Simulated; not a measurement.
# The cost of calculations on C15H14S3

C15H14S3 (SMILES Cc1csc(-c2sc(-c3sccc3C)cc2C)c1) has 32 atoms, and is taken here as neutral and with spin multiplicity 3, which need not be its ground state. A run at the PBE0-D4/def2-TZVP level (660 basis functions) needed 13 s, on one NVIDIA H100 GPU and 2 threads of an AMD EPYC 7R13 (Zen 3). Every run below took under a minute.

Neighbour distances: C–S 1.73 to 1.76 Å, C–C 1.38 to 1.50 Å, C–H 1.10 to 1.11 Å. Single points, run with an electronic-structure code. Settings: def2-TZVP (660 functions); unrestricted; no search from other starts; density fitting. Each one ran with one NVIDIA H100 GPU and 2 threads of an AMD EPYC 7R13 (Zen 3).
- PBE-D4 (started from an earlier run): 10 s; energy −1773.56868 hartree
- PBE0-D4: 13 s; energy −1773.70206 hartree

No cost ratio is given, since the runs differ in settings.

The PBE0-D4 run was launched with `dft run in.yaml --threads 2 --pin off --events-out ev --progress --plain --max-ram 32768MiB --backend cuda --devices 0, --max-vram 18GiB`.

Each time is the wall time of a single run on a host shared with other jobs, which makes it rough. Other jobs may have used the GPU too. The program was a development build of December 2026, and later builds may differ in speed. Results belong to these settings; their convergence is not shown here.
